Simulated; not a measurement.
# What PBE and CCSD(T) cost for CH5BF2OSi

CH5BF2OSi has 11 atoms, and is taken here as neutral and with spin multiplicity 1. A run at the CCSD(T)/def2-TZVPP level (267 basis functions) took 5.4 min, on 4 threads of an Arm Neoverse V1. Every run below took under ten minutes.

Neighbour distances include: B–Si 2.13 Å, C–F 1.30 Å, C–O 1.31 Å, B–F 1.37 Å. Single points, computed with an electronic-structure code. Each run used 4 threads of an Arm Neoverse V1.

| Method | Basis | Energy (hartree) | Correlation energy (hartree) | HOMO–LUMO gap (eV) | Dipole (D) | Wall time | Notes |
| --- | --- | --- | --- | --- | --- | --- | --- |
| PBE-D4 | def2-TZVPP (267 functions) | −630.03398 | – | 3.49 | 3.00 | 3.0 s | also forces |
| r²SCAN-D4 | def2-TZVPP (267 functions) | −630.35412 | – | 3.88 | 3.07 | 6.0 s | also forces |
| PBE0-D4 | def2-TZVPP (267 functions) | −630.06468 | – | 5.50 | – | 3.5 s |  |
| ωB97M-V | def2-TZVPP (267 functions) | −630.40544 | – | 9.56 | 3.13 | 13 s | also forces |
| ωB97X-V | def2-TZVPP (267 functions) | −630.37385 | – | 9.80 | – | 9.0 s |  |
| B2PLYP | def2-TZVPP (267 functions) | −630.19295 | – | – | – | 7.0 s | 10 frozen orbitals |
| MP2 | def2-QZVPP (505 functions) | −629.54036 | −1.22766 | – | – | 29 s | 10 frozen orbitals |
| CCSD(T) | def2-TZVPP (267 functions) | −629.50048 | −1.21165 | – | – | 5.4 min | 10 frozen orbitals |

On like hardware and at like settings, r²SCAN-D4/def2-TZVPP took about 2.0 times as long as PBE-D4/def2-TZVPP, and ωB97M-V/def2-TZVPP about 4.4 times. No ratio to PBE-D4/def2-TZVPP is drawn for the other higher levels, since the runs differ in settings.

The CCSD(T)/def2-TZVPP run was launched with `dft run in.yaml --threads 4 --pin off --events-out ev --progress --plain --max-ram 10444MiB`.

Times are wall-clock times, each measured once on a host shared with other jobs, which makes it rough. The times of the program are those of a development build of December 2026. Unless noted, its times include a search for a lower state from other starts. Results belong to these settings; their convergence is not shown here.
